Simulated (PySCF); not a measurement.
# H4BrF3 at 2 levels of theory: results, times and hardware

H4BrF3 (SMILES Br.F.F.F) has 8 atoms, and is taken here as neutral and with spin multiplicity 1. An NMR calculation at the PBE0/pcSseg-2 level (227 basis functions) took 19 s in PySCF, on 1 thread of an Arm Neoverse V2. Every run below took under a minute.

Neighbour distances: Br–H 1.46 Å, F–H 0.95 Å. No bond of normal length joins HBr, HF, HF and HF, which come within 1.58 Å. TDDFT calculation with polarisability, computed with PySCF 2.14.0 (with in-house routines). Settings: def2-SVPD (142 functions); density fitting. CAM-B3LYP (6 singlets and 2 triplets) took 12 s on 1 thread of an Arm Neoverse V2. Result: lowest singlet excitation 7.60 eV, HOMO–LUMO gap 11.34 eV.

The geometry is the same as above. NMR calculation with field gradients, computed with PySCF 2.14.0 (with in-house routines). Settings: pcSseg-2 (227 functions); density fitting. PBE0 took 19 s on 1 thread of an Arm Neoverse V2. Result: mean H shielding 23.12 ppm, HOMO–LUMO gap 9.40 eV.

Each time is the wall time of a single run on a host shared with other jobs, which makes it rough. Results belong to these settings; their convergence is not shown here.
